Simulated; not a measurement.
What LDA and CCSD(T) cost for GeHOF2

GeHOF2 (SMILES [OH][Ge]([F])[F]) has 5 atoms, and is taken here as neutral and with spin multiplicity 2. A run at the CCSD(T)/def2-TZVPP level (155 basis functions) needed 57 s, on 4 threads of an Intel Xeon Platinum 8581C (Emerald Rapids). Every run below took under a minute.

Neighbour distances: Ge–F 1.72 to 1.74 Å, Ge–O 1.76 Å, O–H 0.96 Å. Single points, run with an electronic-structure code. Settings: unrestricted. Hardware for each run: 4 threads of an Intel Xeon Platinum 8581C (Emerald Rapids).

Method     Basis                       Energy (hartree)  Correlation energy (hartree)  Dipole (D)  Wall time  Notes
LDA        def2-TZVPP (155 functions)  −2347.75308       –                             –           0.60 s
revPBE-D4  def2-TZVPP (155 functions)  −2352.46644       –                             –           0.95 s
B97M-V     def2-TZVPP (155 functions)  −2352.22411       –                             –           3.3 s
r²SCAN-D4  def2-TZVPP (155 functions)  −2352.58966       –                             2.73        2.1 s      also forces
BHLYP-D4   def2-TZVPP (155 functions)  −2352.58381       –                             –           1.6 s
HSE06-D4   def2-TZVPP (155 functions)  −2352.17047       –                             –           1.7 s
PBE0-D4    def2-TZVPP (155 functions)  −2352.18069       –                             –           1.8 s
B2PLYP     def2-TZVPP (155 functions)  −2352.19577       –                             –           2.3 s      12 frozen orbitals
MP2        def2-QZVPP (290 functions)  −2351.24898       −1.29701                      –           6.5 s      12 frozen orbitals
RPA@PBE    def2-TZVPP (155 functions)  −2351.26565       −1.44852                      –           2.4 s      12 frozen orbitals
CCSD(T)    def2-TZVPP (155 functions)  −2350.89049       −0.99469                      –           57 s       12 frozen orbitals

No ratio to LDA/def2-TZVPP is drawn for the higher levels, because of different settings or searches for a lower state.

The CCSD(T)/def2-TZVPP run was launched with:
    dft run in.yaml --threads 4 --pin off --events-out ev --progress --plain --max-ram 10444MiB

Times are wall-clock times, each measured once on a host shared with other jobs, which makes it rough. The times of the program are those of a development build of December 2026. Unless noted, its times include a search for a lower state from other starts. The results hold for the settings shown, and need not be converged.
